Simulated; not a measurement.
# How long does CCSD(T) take for C4H5N3S?

C4H5N3S (SMILES CN=Cc1ncsn1) has 13 atoms, and is taken here as neutral and with spin multiplicity 1. A run at the CCSD(T)/def2-SVP level (141 basis functions) finished in 26 s, on 4 threads of an Arm Neoverse V2.

Neighbour distances include: N–S 1.67 Å, C–S 1.74 Å, C–N 1.28 to 1.44 Å, C–C 1.48 Å. Single points, run with an electronic-structure code. Each one ran with 4 threads of an Arm Neoverse V2.
- MP2 (def2-TZVPP, 329 functions; 12 frozen orbitals): 8.4 s; energy −716.75386 hartree, correlation energy −1.41202 hartree
- CCSD(T) (def2-SVP, 141 functions; 12 frozen orbitals): 26 s; energy −716.07483 hartree, correlation energy −1.24208 hartree

No ratio is drawn from the two times, since the runs differ in settings.

Another geometry was used too. Neighbour distances include: N–S 1.62 Å, C–S 1.74 Å, C–N 1.26 to 1.43 Å, C–C 1.45 Å. Single point, run with an electronic-structure code. Settings: def2-SVP (141 functions); no search from other starts. r²SCAN-D4 took 1.7 s on 4 threads of an Arm Neoverse V2. Result: energy −717.27422 hartree.

The CCSD(T)/def2-SVP run was launched with `dft run input.yaml --threads 4 --pin off --max-ram 7830MiB --events-out events.jsonl --progress --plain --runs-dir runs`.

Times are wall-clock times, each measured once on a shared host, where other jobs can slow it. The program was a development build of December 2026, and later builds may differ in speed. Unless noted, its times include a search for a lower state from other starts. The results hold for the settings shown, and need not be converged.
